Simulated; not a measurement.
Sc7Cl10 at 2 levels of theory: results, times and hardware

The system is a crystal of composition Sc7Cl10. A relaxation of cell and atoms at the r²SCAN level (17 atoms, 2×2×2 k mesh) needed 96 s, on 6 threads of an Intel Xeon Platinum 8488C (Sapphire Rapids).

Starting cell: 17 atoms, space group C2/m, edges of 9.476, 9.476 and 12.250 Å, angles of 91.9°, 91.9° and 21.5°, 23.71 Å³ per atom. Relaxation of cell and atoms, computed with an electronic-structure code. Settings: plane waves to 500 eV with PAW (an earlier set); a 2×2×2 k mesh; no spin polarisation. r²SCAN took 96 s on 6 threads of an Intel Xeon Platinum 8488C (Sapphire Rapids). Result: relaxed volume 24.29 Å³/atom, no gap.

Starting cell: 17 atoms, space group C2/m, edges of 9.664, 9.664 and 12.371 Å, angles of 90.6°, 90.6° and 21.2°, 24.58 Å³ per atom. Relaxation of cell and atoms, run with an electronic-structure code. Further output: populations. Settings: plane waves to 420 eV with PAW; a 10×10×4 k mesh; spin-polarised. PBE-D3(BJ) took 41 min on 4 threads of an Arm Neoverse V1. Result: relaxed volume 23.26 Å³/atom, no gap, net moment 0.17 μB.

The r²SCAN run was launched with:
    dft run input.yaml --threads 6 --pin off --max-ram 14336MiB --backend cpu --events-out ev --progress --plain --runs-dir out

Each time is the wall time of a single run on a shared host, where other jobs can slow it. The program was a development build of December 2026, and later builds may differ in speed. With spin, its times can include a search for a lower state. The 2×2×2 mesh is coarse, and a denser one would cost more. Results belong to these settings; their convergence is not shown here.
